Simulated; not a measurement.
What LDA and CCSD(T) cost for C7H10

C7H10 (SMILES CCC1C=CC=C1) has 17 atoms, and is taken here as neutral and with spin multiplicity 1. A run at the CCSD(T)/def2-SVP level (148 basis functions) took 33 s, on 4 threads of an Arm Neoverse V1. Every run below took under a minute.

Neighbour distances: C–C 1.34 to 1.53 Å, C–H 1.08 to 1.10 Å. Single points, computed with an electronic-structure code. Each run used 4 threads of an Arm Neoverse V1.

Method      Basis                       Energy (hartree)  Correlation energy (hartree)  HOMO–LUMO gap (eV)  Dipole (D)  Wall time  Notes
LDA         def2-TZVPP (357 functions)  −270.26863        –                             3.78                –           2.5 s
BLYP-D4     def2-TZVPP (357 functions)  −272.71422        –                             3.76                –           4.1 s
B97M-V      def2-TZVPP (357 functions)  −272.84156        –                             4.12                –           17 s
r²SCAN-D4   def2-TZVPP (357 functions)  −272.66145        –                             4.10                0.59        9.0 s      also forces
HSE06-D4    def2-TZVPP (357 functions)  −272.48667        –                             4.96                –           6.0 s
PBE0-D4     def2-TZVPP (357 functions)  −272.50423        –                             5.74                –           5.5 s
r²SCAN0-D4  def2-TZVPP (357 functions)  −272.63814        –                             5.93                –           9.0 s
B2PLYP      def2-TZVPP (357 functions)  −272.57136        –                             –                   –           16 s       7 frozen orbitals
MP2         def2-TZVPP (357 functions)  −272.11384        −1.15385                      –                   –           10 s       7 frozen orbitals
RPA@PBE     def2-TZVPP (357 functions)  −272.78690        −1.88956                      –                   –           15 s       7 frozen orbitals
CCSD(T)     def2-SVP (148 functions)    −271.72265        −1.05723                      –                   –           33 s       7 frozen orbitals

On like hardware and at like settings, B2PLYP/def2-TZVPP took about 6.4 times as long as LDA/def2-TZVPP, MP2/def2-TZVPP about 4.0 times and RPA@PBE/def2-TZVPP about 5.8 times. No ratio to LDA/def2-TZVPP is drawn for r²SCAN-D4/def2-TZVPP or CCSD(T)/def2-SVP, since the runs differ in settings.

The CCSD(T)/def2-SVP run was launched with:
    dft run in.yaml --threads 4 --pin off --events-out ev --progress --plain --max-ram 11315MiB

Each time is the wall time of a single run on a shared host, where other jobs can slow it. The program was a development build of December 2026, and later builds may differ in speed. Unless noted, its times include a search for a lower state from other starts. The results hold for the settings shown, and need not be converged.
